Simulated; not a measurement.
# The cost of calculations on C2H6ClInSi

C2H6ClInSi has 11 atoms, and is taken here with a charge of −1 and with spin multiplicity 2. A run at the B3LYP-D4/def2-SVPD level (171 basis functions) finished in 2.8 s, on 4 threads of an AMD EPYC 9R45 (Zen 5). Every run below took under ten seconds.

Neighbour distances include: In–Cl 2.36 Å, In–C 2.13 Å, Si–C 1.86 Å, C–C 1.34 Å. Single points, computed with an electronic-structure code. Settings: unrestricted; core potential. Each one ran with 4 threads of an AMD EPYC 9R45 (Zen 5).

| Method | Basis | Energy (hartree) | Wall time |
| --- | --- | --- | --- |
| B3LYP-D4 | def2-SVPD (171 functions) | −1019.51535 | 2.8 s |
| r²SCAN50 | def2-TZVP (222 functions) | −1019.60281 | 4.9 s |

No cost ratio is given, since the runs differ in settings.

The B3LYP-D4/def2-SVPD run was launched with `dft run in.yaml --threads 4 --pin off --events-out ev --progress --plain --max-ram 10444MiB`.

Times are wall-clock times, each measured once on a shared host, where other jobs can slow it. The program was a development build of December 2026, and later builds may differ in speed. Unless noted, its times include a search for a lower state from other starts. The results hold for the settings shown, and need not be converged.
